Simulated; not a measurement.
# The cost of calculations on CH5AlB

CH5AlB has 8 atoms, and is taken here as neutral and with spin multiplicity 2. A run at the CCSD(T)/def2-TZVPP level (174 basis functions) needed 82 s, on 2 threads of an Arm Neoverse V1.

Neighbour distances include: Al–C 2.13 Å, Al–B 2.21 Å, B–C 1.47 Å, Al–H 1.60 Å. Single points, run with an electronic-structure code. Settings: def2-TZVPP (174 functions); unrestricted. Each run used 2 threads of an Arm Neoverse V1.
- PBE-D4: 3.5 s; energy −308.11829 hartree
- r²SCAN-D4: 7.0 s; energy −308.28729 hartree
- B3LYP-D4: 4.5 s; energy −308.39662 hartree
- PBE0-D4: 4.6 s; energy −308.15644 hartree
- ωB97M-V: 15 s; energy −308.28849 hartree
- CCSD(T) (7 frozen orbitals): 82 s; energy −307.75305 hartree, correlation energy −0.40338 hartree

No ratio to PBE-D4 is drawn for the higher levels, because of different settings or searches for a lower state.

The CCSD(T) run was launched with `dft run in.yaml --threads 2 --pin off --events-out ev --progress --plain --max-ram 4352MiB`.

Times are wall-clock times, each measured once on a shared host, where other jobs can slow it. The program was a development build of December 2026, and later builds may differ in speed. Unless noted, its times include a search for a lower state from other starts. Results belong to these settings; their convergence is not shown here.
